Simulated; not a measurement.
# Timings for LaCuTe2: PBE and r²SCAN

The system is a crystal of composition LaCuTe2. A run at the r²SCAN level (8 atoms, 6×4×4 k mesh) took 51 s, on 2 threads of an Arm Neoverse V2. Every run below took under five minutes.

Cell: 8 atoms, space group Pmmn, edges of 4.572, 6.264 and 9.076 Å, angles of 90°, 32.49 Å³ per atom. Single points with forces, stress and bands on a path, computed with an electronic-structure code. Settings: a 6×4×4 k mesh; no spin polarisation. Hardware for each run: 2 threads of an Arm Neoverse V2.
- PBE (plane waves to 420 eV with PAW): 23 s; gap 0.81 eV, pressure 0.3 GPa, largest force 0.075 eV/Å
- r²SCAN (plane waves to 500 eV with PAW): 51 s; gap 1.04 eV, pressure 0.0 GPa, largest force 0.000 eV/Å

No ratio is drawn from the two times, since the runs differ in settings.

Starting cell: 8 atoms, space group Pmmn, edges of 4.521, 6.107 and 8.604 Å, angles of 90°, 29.70 Å³ per atom. Relaxation of cell and atoms, computed with an electronic-structure code. Settings: plane waves to 500 eV with PAW; a 6×4×4 k mesh; no spin polarisation. r²SCAN+rVV10 took 4.8 min on 4 threads of an Intel Xeon Platinum 8259CL (Cascade Lake). Result: relaxed volume 31.05 Å³/atom, gap 0.96 eV.

The r²SCAN run was launched with `dft run input.yaml --threads 2 --pin off --max-ram 3686MiB --backend cpu --events-out ev --progress --plain --runs-dir out`.

Each time is the wall time of a single run on a shared host, where other jobs can slow it. The program was a development build of December 2026, and later builds may differ in speed. Gaps are read on the k mesh, which can miss the band edges. Results belong to these settings; their convergence is not shown here.
